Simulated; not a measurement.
# The cost of calculations on GeSi2NH9O

GeSi2NH9O (SMILES O[SiH]([GeH3])N[SiH3]) has 14 atoms, and is taken here as neutral and with spin multiplicity 1. A run at the CCSD(T)/def2-SVP level (141 basis functions) finished in 78 s, on 2 threads of an AMD EPYC (Zen 3). Every run below took under five minutes.

Neighbour distances include: Ge–Si 2.39 Å, Si–O 1.69 Å, Si–N 1.75 to 1.76 Å, Ge–H 1.55 Å. Single points, run with an electronic-structure code. Each run used 2 threads of an AMD EPYC (Zen 3).

| Method | Basis | Energy (hartree) | Correlation energy (hartree) | Wall time | Notes |
| --- | --- | --- | --- | --- | --- |
| MP2 | def2-TZVPP (320 functions) | −2788.93533 | −0.96910 | 35 s | 21 frozen orbitals |
| CCSD(T) | def2-SVP (141 functions) | −2788.19341 | −0.87077 | 78 s | 21 frozen orbitals |

No cost ratio is given, since the runs differ in settings.

Another geometry was used too. Neighbour distances include: Ge–Si 2.33 Å, Si–O 1.63 Å, Si–N 1.73 Å, Ge–H 1.50 to 1.51 Å. Single point, run with an electronic-structure code. Settings: def2-SVP (141 functions); no search from other starts. r²SCAN-D4 took 7.2 s on 2 threads of an AMD EPYC (Zen 3). Result: energy −2790.77782 hartree, HOMO–LUMO gap 5.91 eV.

The CCSD(T)/def2-SVP run was launched with `dft run input.yaml --threads 2 --pin off --max-ram 5220MiB --events-out events.jsonl --progress --plain --runs-dir runs`.

Each time is the wall time of a single run on a host shared with other jobs, which makes it rough. The times of the program are those of a development build of December 2026. Unless noted, its times include a search for a lower state from other starts. Results belong to these settings; their convergence is not shown here.
